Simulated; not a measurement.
# Sn2Br4: results and run times by method

Sn2Br4 has 6 atoms, and is taken here as neutral and with spin multiplicity 3, which need not be its ground state. A run at the PBE0-D4/def2-TZVPD level (340 basis functions) finished in 54 s, on 4 threads of an Arm Neoverse V1. Every run below took under a minute.

Neighbour distances: Sn–Sn 3.04 Å, Sn–Br 2.63 Å. Single points, computed with an electronic-structure code. Settings: def2-TZVPD (340 functions); unrestricted; no search from other starts; core potential. Hardware for each run: 4 threads of an Arm Neoverse V1.
- PBE-D4 (started from an earlier run): 27 s; energy −10723.89005 hartree
- PBE0-D4: 54 s; energy −10724.24428 hartree

No cost ratio is given, since the runs differ in settings.

The PBE0-D4 run was launched with `dft run in.yaml --threads 4 --pin off --events-out ev --progress --plain --max-ram 6963MiB`.

Each time is the wall time of a single run on a shared host, where other jobs can slow it. The times of the program are those of a development build of December 2026. The results hold for the settings shown, and need not be converged.
